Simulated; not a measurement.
# Timings for PbTe: r²SCAN and HSE06

The system is a periodic cell of composition PbTe. A run at the HSE06 level (64 atoms, 1×1×1 k mesh) took 54 s, on one NVIDIA H100 GPU and 11 threads of an AMD EPYC 7R13 (Zen 3). Every run below took under a minute.

Cell: 64 atoms, space group Fm-3m, edges of 12.889 Å, angles of 90°, 33.46 Å³ per atom. Single points with forces, populations and analysis of states, run with an electronic-structure code. Settings: a 1×1×1 k mesh; no spin polarisation. Hardware for each run: one NVIDIA H100 GPU and 11 threads of an AMD EPYC 7R13 (Zen 3).

| Method | Basis | Gap (eV) | Wall time |
| --- | --- | --- | --- |
| r²SCAN | PAW, 500 eV | 1.00 | 6.7 s |
| HSE06 | PAW, 420 eV | 1.15 | 54 s |

No cost ratio is given, since the runs differ in settings.

The HSE06 run was launched with `dft run in.yaml --threads 11 --pin off --max-ram 161500MiB --runs-dir r --events-out ev --progress --plain --backend cuda --devices 0, --max-vram 75GiB`.

Times are wall-clock times, each measured once on a host shared with other jobs, which makes it rough. Other jobs may have used the GPU too. The times of the program are those of a development build of December 2026. Gaps are read on the k mesh, which can miss the band edges. Results belong to these settings; their convergence is not shown here.
